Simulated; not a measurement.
Timings for Ta3Au2AsO13: PBE and r²SCAN

The system is a periodic cell of composition Ta3Au2AsO13. A run at the r²SCAN level (19 atoms, 6×6×4 k mesh) needed 7.2 min, on 1 thread of an Arm Neoverse V2.

Cell: 19 atoms, space group P1, edges of 5.887, 6.310 and 7.976 Å, angles of 73.4°, 76.6° and 69.6°, 13.85 Å³ per atom. Single points with forces and stress, run with an electronic-structure code. Settings: no spin polarisation. Hardware for each run: 1 thread of an Arm Neoverse V2.

Method  Basis        k mesh  Gap (eV)  Pressure (GPa)  Largest force (eV/Å)  Wall time
PBE     PAW, 420 eV  4×2×2   1.58      0.0             0.192                 25 s
r²SCAN  PAW, 500 eV  6×6×4   1.87      −5.5            0.666                 7.2 min

No ratio is drawn from the two times, since the runs differ in settings.

The r²SCAN run was launched with:
    dft run input.yaml --threads 1 --pin off --max-ram 2816MiB --backend cpu --events-out ev --progress --plain --runs-dir out

Each time is the wall time of a single run on a host shared with other jobs, which makes it rough. The program was a development build of December 2026, and later builds may differ in speed. Gaps are read on the k mesh, which can miss the band edges. Results belong to these settings; their convergence is not shown here.
